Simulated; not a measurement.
# LaIn15P15 at 4 levels of theory: results, times and hardware

The system is a supercell of composition LaIn15P15. A run at the HSE06 level (31 atoms, 1×1×1 shifted k mesh) finished in 3.0 min, on 8 threads of an Arm Neoverse V1. Every run below took under five minutes.

Cell: 31 atoms, edges of 10.233 Å, angles of 109.5°, 26.61 Å³ per atom. Single points with forces, run with an electronic-structure code. Settings: spin-polarised; total moment held. Each run used 8 threads of an Arm Neoverse V1.
- LDA (plane waves to 420 eV with PAW (an earlier set); 1×1×1 shifted mesh): 23 s; gap 0.18 eV, largest force 0.160 eV/Å, net moment 1.00 μB
- PBE (plane waves to 420 eV with PAW (an earlier set); 2×2×2 shifted mesh): 87 s; gap 0.06 eV, largest force 0.100 eV/Å, net moment 1.00 μB
- r²SCAN (plane waves to 500 eV with PAW (an earlier set); 1×1×1 shifted mesh): 32 s; gap 0.58 eV, largest force 0.184 eV/Å, net moment 1.00 μB
- HSE06 (plane waves to 420 eV with PAW (an earlier set); 1×1×1 shifted mesh): 3.0 min; largest force 0.259 eV/Å

No ratio to PBE is drawn for r²SCAN or HSE06, since the runs differ in settings. At one k point in this cell, the results of HSE06 may be off.

The HSE06 run was launched with `dft run input.yaml --threads 8 --pin off --max-ram 19783MiB --backend cpu --events-out ev --progress --plain --runs-dir out`.

Times are wall-clock times, each measured once on a shared host, where other jobs can slow it. The program was a development build of December 2026, and later builds may differ in speed. With spin, its times can include a search for a lower state. Gaps lie between the cell's highest filled and lowest empty level on the k mesh. The 1×1×1 mesh is coarse, and a denser one would cost more. The results hold for the settings shown, and need not be converged.
